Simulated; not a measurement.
# How long does PBE0 take for C24H18S2?

C24H18S2 (SMILES Sc1ccc(-c2ccc(-c3ccc(-c4ccc(S)cc4)cc3)cc2)cc1) has 44 atoms, and is taken here as neutral and with spin multiplicity 1. A run at the PBE0-D4/def2-TZVP level (926 basis functions) needed 13 s, on one NVIDIA H100 GPU and 2 threads of an AMD EPYC 7R13 (Zen 3), building on an earlier run. Every run below took under a minute.

Neighbour distances: C–S 1.77 Å, C–C 1.40 to 1.48 Å, S–H 1.36 Å, C–H 1.10 Å. Single points, run with an electronic-structure code. Settings: def2-TZVP (926 functions); no search from other starts; density fitting; started from an earlier run. Hardware for each run: one NVIDIA H100 GPU and 2 threads of an AMD EPYC 7R13 (Zen 3).
- PBE-D4: 12 s; energy −1720.67826 hartree, HOMO–LUMO gap 2.68 eV
- r²SCAN-D4 (also forces): 14 s; energy −1721.58074 hartree, HOMO–LUMO gap 2.90 eV, dipole 1.19 D
- PBE0-D4: 13 s; energy −1720.81152 hartree, HOMO–LUMO gap 4.20 eV

No ratio to PBE-D4 is drawn for r²SCAN-D4 or PBE0-D4, because of different settings or a start from an earlier run. A busy host probably lengthened the runs of PBE-D4 and PBE0-D4.

The PBE0-D4 run was launched with `dft run in.yaml --threads 2 --pin off --events-out ev --progress --plain --max-ram 32768MiB --backend cuda --devices 0, --max-vram 18GiB`.

Times are wall-clock times, each measured once on a shared host, where other jobs can slow it. Other jobs may have used the GPU too. The times of the program are those of a development build of December 2026. Results belong to these settings; their convergence is not shown here.
